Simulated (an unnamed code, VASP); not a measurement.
# The cost of calculations on W3S6

The system is a slab of composition W3S6. A run at the HSE06 level (9 atoms, 6×6×1 k mesh) needed 73 min in VASP, with 4 MPI ranks on an AMD EPYC 7R13 (Zen 3).

Cell: 9 atoms, edges of 3.156, 3.156 and 33.625 Å, angles of 90°, 90° and 120°. Single points with forces, stress, bands on a path and fields on a grid, run with VASP 6.6.1. Settings: plane waves to 520 eV with PAW (S, W_sv); no spin polarisation.

| Method | k mesh | Gap (eV) | Largest force (eV/Å) | Wall time | Hardware | Notes |
| --- | --- | --- | --- | --- | --- | --- |
| PBE-D3(BJ) | 6×6×1 | 1.15 | 0.008 | 1.7 min | 4 MPI ranks, AMD EPYC 7R13 (Zen 3) |  |
| r²SCAN | 12×12×1 | 1.26 | 0.276 | 8.5 min | 4 MPI ranks, Intel Xeon 6975P-C (Granite Rapids) |  |
| HSE06 | 6×6×1 | 1.71 | 0.581 | 73 min | 4 MPI ranks, AMD EPYC 7R13 (Zen 3) | PRECFOCK = Fast |

With matching settings and hardware, HSE06 took about 43 times as long as PBE-D3(BJ). No ratio to PBE-D3(BJ) is drawn for r²SCAN, since the runs differ in hardware and settings. From PBE-D3(BJ) to HSE06 the gap goes from 1.15 to 1.71 eV. The time of HSE06 includes a first step with PBE, which took 80 s. A busy host probably lengthened the run of r²SCAN.

Another structure of this composition, at the start: 9 atoms, edges of 3.156, 3.156 and 50.624 Å, angles of 90°, 90° and 120°. Relaxations of the atoms and part of the cell, run with the unnamed code. Settings: a 12×12×1 k mesh; no spin polarisation. Hardware for each run: 8 threads of an Intel Xeon Platinum 8259CL (Cascade Lake).

| Method | Basis | Gap (eV) |
| --- | --- | --- |
| PBEsol | PAW (an earlier set), 420 eV | 1.33 |
| r²SCAN-D3(BJ) | PAW (an earlier set), 500 eV | 1.37 |

Each step of the HSE06 run was launched with `mpirun -np 4 vasp_std > vasp.out`.

Each time is the wall time of a single run on a shared host, where other jobs can slow it. Gaps lie between the cell's highest filled and lowest empty level on the k mesh. Results belong to these settings; their convergence is not shown here.
